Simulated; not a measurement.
# CHAlClN at 10 levels of theory: results, times and hardware

CHAlClN (SMILES N#[C][AlH][Cl]) has 5 atoms, and is taken here as neutral and with spin multiplicity 1. A run at the CCSD(T)/def2-QZVPP level (284 basis functions) took 7.0 s, on one NVIDIA H100 GPU and 2 threads of an AMD EPYC 7R13 (Zen 3). Every run below took under a minute.

Neighbour distances: Al–Cl 2.08 Å, Al–C 1.93 Å, C–N 1.15 Å, Al–H 1.56 Å. Single points, run with an electronic-structure code.

| Method | Basis | Energy (hartree) | Correlation energy (hartree) | HOMO–LUMO gap (eV) | Dipole (D) | Wall time | Hardware | Notes |
| --- | --- | --- | --- | --- | --- | --- | --- | --- |
| LDA | def2-TZVPP (160 functions) | −792.86055 | – | 4.78 | – | 0.71 s | 2 threads, AMD EPYC 7R13 (Zen 3) |  |
| BLYP-D4 | def2-TZVPP (160 functions) | −796.19849 | – | 4.93 | – | 1.1 s | 2 threads, AMD EPYC 7R13 (Zen 3) |  |
| B97M-V | def2-TZVPP (160 functions) | −796.02536 | – | 5.54 | – | 3.1 s | 2 threads, AMD EPYC 7R13 (Zen 3) |  |
| r²SCAN-D4 | def2-TZVPP (160 functions) | −796.09630 | – | 5.56 | 2.84 | 2.5 s | 2 threads, AMD EPYC 7R13 (Zen 3) | also forces |
| HSE06-D4 | def2-TZVPP (160 functions) | −795.81014 | – | 6.39 | – | 1.7 s | 2 threads, AMD EPYC 7R13 (Zen 3) |  |
| PBE0-D4 | def2-TZVPP (160 functions) | −795.82871 | – | 7.17 | – | 1.4 s | 2 threads, AMD EPYC 7R13 (Zen 3) |  |
| r²SCANh-D4 | def2-TZVPP (160 functions) | −796.08652 | – | 6.37 | – | 2.5 s | 2 threads, AMD EPYC 7R13 (Zen 3) |  |
| B2PLYP | def2-TZVPP (160 functions) | −795.89611 | – | – | – | 2.4 s | 2 threads, AMD EPYC 7R13 (Zen 3) | 12 frozen orbitals |
| RPA@PBE | def2-TZVPP (160 functions) | −795.36475 | −0.95204 | – | – | 2.1 s | 2 threads, AMD EPYC 7R13 (Zen 3) | 12 frozen orbitals |
| CCSD(T) | def2-TZVPP (160 functions) | −795.09926 | −0.64422 | – | – | 12 s | 2 threads, AMD EPYC 7R13 (Zen 3) | 12 frozen orbitals |
| CCSD(T) | def2-QZVPP (284 functions) | −795.16799 | −0.68966 | – | – | 7.0 s | 1 × NVIDIA H100 + 2 threads, AMD EPYC 7R13 (Zen 3) | 12 frozen orbitals |

At the same numerical settings on the same kind of machine, PBE0-D4/def2-TZVPP took about 1.3 times as long as BLYP-D4/def2-TZVPP, B2PLYP/def2-TZVPP about 2.3 times and CCSD(T)/def2-TZVPP about 11 times. No ratio to BLYP-D4/def2-TZVPP is drawn for r²SCAN-D4/def2-TZVPP, RPA@PBE/def2-TZVPP or CCSD(T)/def2-QZVPP, because of different hardware or settings or possibly different loads on the hosts.

The CCSD(T)/def2-QZVPP run was launched with `dft run in.yaml --threads 2 --pin off --events-out ev --progress --plain --max-ram 22528MiB --backend cuda --devices 0, --max-vram 18GiB`.

Times are wall-clock times, each measured once on a shared host, where other jobs can slow it. Other jobs may have used the GPU too. The times of the program are those of a development build of December 2026. Unless noted, its times include a search for a lower state from other starts. The results hold for the settings shown, and need not be converged.
